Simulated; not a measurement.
# Ba8MgHf8O24 at 2 levels of theory: results, times and hardware

The system is a supercell of composition Ba8MgHf8O24 with a charge of +1 per cell. A run at the HSE06 level (41 atoms, 1×1×1 shifted k mesh) took 20 s, on one NVIDIA GB200 GPU and 8 threads of an Arm Neoverse V2. Every run below took under a minute.

Cell: 41 atoms, edges of 8.315 Å, angles of 90°, 14.02 Å³ per atom. Single point with forces, populations and analysis of states, computed with an electronic-structure code. Settings: plane waves to 420 eV with PAW; a 1×1×1 shifted k mesh; spin-polarised; symmetry off. HSE06 took 20 s on one NVIDIA GB200 GPU and 8 threads of an Arm Neoverse V2. Result: gap 0.65 eV, largest force 0.143 eV/Å, net moment 1.00 μB.

At one k point in this cell, the results of HSE06 may be off.

Starting cell: 41 atoms, edges of 8.315 Å, angles of 90°, 14.02 Å³ per atom. Its atoms' positions may differ from those above. Relaxation of the atoms, computed with an electronic-structure code. Further output: populations. Settings: plane waves to 420 eV with PAW; a 1×1×1 shifted k mesh; spin-polarised; symmetry off. PBEsol took 7.5 s on one NVIDIA GB200 GPU and 8 threads of an Arm Neoverse V2. Result: gap 0.18 eV, net moment 1.00 μB.

The HSE06 run was launched with `dft run in.yaml --threads 8 --pin off --max-ram 118750MiB --runs-dir r --events-out ev --progress --plain --backend cuda --devices 0, --max-vram 170GiB`.

Each time is the wall time of a single run on a shared host, where other jobs can slow it. Other jobs may have used the GPU too. The times of the program are those of a development build of December 2026. With spin, its times can include a search for a lower state. Gaps lie between the cell's highest filled and lowest empty level on the k mesh. The 1×1×1 mesh is coarse, and a denser one would cost more. Results belong to these settings; their convergence is not shown here.
